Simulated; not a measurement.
# C2H9NSi3 at 3 levels of theory: results, times and hardware

C2H9NSi3 (SMILES C[SiH]([SiH3])[SiH2]C#N) has 15 atoms, and is taken here as neutral and with spin multiplicity 1. A run at the CCSD(T)/def2-SVP level (141 basis functions) finished in 34 s, on 2 threads of an Arm Neoverse V2. Every run below took under a minute.

Neighbour distances include: Si–Si 2.36 Å, Si–C 1.87 to 1.90 Å, C–N 1.16 Å, Si–H 1.49 to 1.50 Å. Single points, run with an electronic-structure code. Each one ran with 2 threads of an Arm Neoverse V2.

| Method | Basis | Energy (hartree) | Correlation energy (hartree) | Wall time | Notes |
| --- | --- | --- | --- | --- | --- |
| MP2 | def2-TZVPP (345 functions) | −1003.20112 | −0.88671 | 19 s | 18 frozen orbitals |
| CCSD(T) | def2-SVP (141 functions) | −1002.67972 | −0.82680 | 34 s | 18 frozen orbitals |

No cost ratio is given, since the runs differ in settings.

Another geometry was used too. Neighbour distances include: Si–Si 2.33 Å, Si–C 1.87 to 1.91 Å, C–N 1.15 Å, Si–H 1.46 to 1.48 Å. Single point, run with an electronic-structure code. Settings: def2-SVP (141 functions); no search from other starts. r²SCAN-D4 took 4.2 s on 2 threads of an Arm Neoverse V2. Result: energy −1004.30973 hartree, HOMO–LUMO gap 6.10 eV.

The CCSD(T)/def2-SVP run was launched with `dft run input.yaml --threads 2 --pin off --max-ram 5220MiB --events-out events.jsonl --progress --plain --runs-dir runs`.

Times are wall-clock times, each measured once on a shared host, where other jobs can slow it. The program was a development build of December 2026, and later builds may differ in speed. Unless noted, its times include a search for a lower state from other starts. The results hold for the settings shown, and need not be converged.
